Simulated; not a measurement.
# Si5P3 at 2 levels of theory: results, times and hardware

The system is a crystal of composition Si5P3. A run at the r²SCAN level (8 atoms, 6×6×6 k mesh) took 22 s, on 1 thread of an Intel Xeon at 2.5 GHz (Skylake/Cascade Lake). Every run below took under five minutes.

Cell: 8 atoms, space group Pm-3m, edges of 4.997 Å, angles of 90°, 15.60 Å³ per atom. Single points with forces and stress, computed with an electronic-structure code. Settings: a 6×6×6 k mesh; no spin polarisation. Each one ran with 1 thread of an Intel Xeon at 2.5 GHz (Skylake/Cascade Lake).

| Method | Basis | Gap (eV) | Pressure (GPa) | Wall time | Notes |
| --- | --- | --- | --- | --- | --- |
| PBE | PAW, 420 eV | none | 0.0 | 3.0 min | also bands on a path, DOS, Bader charges, populations and fields on a grid |
| r²SCAN | PAW, 500 eV | none | −0.8 | 22 s |  |

No ratio is drawn from the two times, since the runs differ in settings.

The r²SCAN run was launched with `dft run input.yaml --threads 1 --pin off --max-ram 2560MiB --backend cpu --events-out ev --progress --plain --runs-dir out`.

Times are wall-clock times, each measured once on a shared host, where other jobs can slow it. The program was a development build of December 2026, and later builds may differ in speed. Results belong to these settings; their convergence is not shown here.
